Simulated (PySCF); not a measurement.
# How long does B3LYP take for CCl2F2?

CCl2F2 (SMILES FC(F)(Cl)Cl) has 5 atoms, and is taken here as neutral and with spin multiplicity 1. An NMR calculation at the B3LYP/pcSseg-2 level (194 basis functions) took 11 s in PySCF, on 1 thread of an Intel Xeon Platinum 8375C (Ice Lake). Every run below took under a minute.

Neighbour distances: C–Cl 1.76 Å, C–F 1.32 Å. NMR calculations, run with PySCF 2.14.0 (with in-house routines). Settings: pcSseg-2 (194 functions); density fitting. Each run used 1 thread of an Intel Xeon Platinum 8375C (Ice Lake).

| Method | Mean C shielding (ppm) | HOMO–LUMO gap (eV) | Wall time |
| --- | --- | --- | --- |
| KT3 | 35.1 | 6.15 | 16 s |
| PBE | 25.6 | 6.12 | 15 s |
| B3LYP | 27.9 | 8.12 | 11 s |
| PBE0 | 36.4 | 8.72 | 11 s |
| mPW1PW91 | 35.4 | 8.72 | 11 s |

At the same numerical settings on the same kind of machine, PBE0 took about 0.74 times as long as PBE. A ratio under one can come from fewer iterations or a quieter host.

Times are wall-clock times, each measured once on a host shared with other jobs, which makes it rough. The results hold for the settings shown, and need not be converged.
